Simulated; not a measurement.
# What PBE and CCSD(T) cost for C2H8AsGa

C2H8AsGa has 12 atoms, and is taken here as neutral and with spin multiplicity 1. A run at the CCSD(T)/def2-TZVP level (206 basis functions) needed 2.4 s, on one NVIDIA H100 GPU and 2 threads of an AMD EPYC 7R13 (Zen 3), building on an earlier run. Every run below took under ten seconds.

Neighbour distances: Ga–As 2.45 Å, Ga–C 1.99 Å, As–H 1.54 Å, C–H 1.11 Å. Single points, computed with an electronic-structure code. Settings: def2-TZVP (206 functions); no search from other starts; started from an earlier run.

| Method | Energy (hartree) | Correlation energy (hartree) | HOMO–LUMO gap (eV) | Dipole (D) | Wall time | Hardware | Notes |
| --- | --- | --- | --- | --- | --- | --- | --- |
| LDA | −4234.69522 | – | 3.83 | – | 1.6 s | 2 threads, AMD EPYC 7R13 (Zen 3) |  |
| PBE-D4 | −4241.06152 | – | 3.93 | – | 2.6 s | 2 threads, AMD EPYC 7R13 (Zen 3) |  |
| r²SCAN-D4 | −4241.73302 | – | 4.39 | – | 4.7 s | 2 threads, AMD EPYC 7R13 (Zen 3) |  |
| HF | −4237.88407 | – | 10.77 | 1.46 | 5.5 s | 2 threads, AMD EPYC 7R13 (Zen 3) | also forces |
| PBE0-D4 | −4241.18306 | – | 5.72 | – | 4.6 s | 2 threads, AMD EPYC 7R13 (Zen 3) |  |
| RPA@PBE | −4239.18220 | −1.36702 | – | – | 5.5 s | 2 threads, AMD EPYC 7R13 (Zen 3) | 20 frozen orbitals |
| CCSD(T) | −4238.80129 | −0.91717 | – | – | 2.4 s | 1 × NVIDIA H100 + 2 threads, AMD EPYC 7R13 (Zen 3) | 20 frozen orbitals |

No ratio to PBE-D4 is drawn for the higher levels, because of different hardware or a start from an earlier run.

The CCSD(T) run was launched with `dft run in.yaml --threads 2 --pin off --events-out ev --progress --plain --max-ram 22528MiB --backend cuda --devices 0, --max-vram 18GiB`.

Times are wall-clock times, each measured once on a shared host, where other jobs can slow it. Other jobs may have used the GPU too. The times of the program are those of a development build of December 2026. Results belong to these settings; their convergence is not shown here.
